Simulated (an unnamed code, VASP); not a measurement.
# What r²SCAN cost for LuP3Te

The system is a crystal of composition LuP3Te. A relaxation of cell and atoms at the r²SCAN+rVV10 level (10 atoms, 4×4×4 k mesh) needed 88 s in the unnamed code, on 4 threads of an Arm Neoverse V2.

Starting cell: 10 atoms, space group R-3m, edges of 7.433 Å, angles of 49.1°, 21.51 Å³ per atom. Relaxation of cell and atoms, run with the unnamed code. Settings: plane waves to 500 eV with PAW; a 4×4×4 k mesh; no spin polarisation. r²SCAN+rVV10 took 88 s on 4 threads of an Arm Neoverse V2. Result: relaxed volume 22.92 Å³/atom, no gap.

The cell is the same as at the start above. Single point with forces, stress and fields on a grid, run with VASP 6.6.1. Settings: plane waves to 600 eV with PAW (Lu, P, Te); a 4×4×4 k mesh; no spin polarisation; PBEsol with 1 MPI rank on an AMD EPYC (Zen 5). Result: no gap, pressure 0.1 GPa, largest force 0.051 eV/Å.

The r²SCAN+rVV10 run was launched with `dft run input.yaml --threads 4 --pin off --max-ram 4608MiB --backend cpu --events-out ev --progress --plain --runs-dir out`.

Each time is the wall time of a single run on a host shared with other jobs, which makes it rough. The unnamed code was a development build of December 2026, and later builds may differ in speed. The results hold for the settings shown, and need not be converged.
